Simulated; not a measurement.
# The cost of calculations on C2H6InLiO

C2H6InLiO has 11 atoms, and is taken here as neutral and with spin multiplicity 1. A run at the CCSD(T)/def2-SVP level (107 basis functions) finished in 16 s, on 2 threads of an Arm Neoverse V1. Every run below took under a minute.

Neighbour distances include: In–O 2.29 Å, Li–In 2.83 Å, C–O 1.40 Å, C–C 1.53 Å. Single points, computed with an electronic-structure code. Settings: core potential. Each run used 2 threads of an Arm Neoverse V1.
- PBE0 (def2-TZVPD, 241 functions; also forces): 11 s; energy −352.62544 hartree, HOMO–LUMO gap 4.52 eV, dipole 2.89 D
- MP2 (def2-TZVPP, 246 functions; 7 frozen orbitals): 7.2 s; energy −351.79614 hartree, correlation energy −0.92555 hartree
- CCSD(T) (def2-SVP, 107 functions; 7 frozen orbitals): 16 s; energy −351.32320 hartree, correlation energy −0.63679 hartree

No ratio to PBE0/def2-TZVPD is drawn for MP2/def2-TZVPP or CCSD(T)/def2-SVP, since the runs differ in settings.

The CCSD(T)/def2-SVP run was launched with `dft run input.yaml --threads 2 --pin off --max-ram 4350MiB --events-out events.jsonl --progress --plain --runs-dir runs`.

Times are wall-clock times, each measured once on a shared host, where other jobs can slow it. The program was a development build of December 2026, and later builds may differ in speed. Unless noted, its times include a search for a lower state from other starts. Results belong to these settings; their convergence is not shown here.
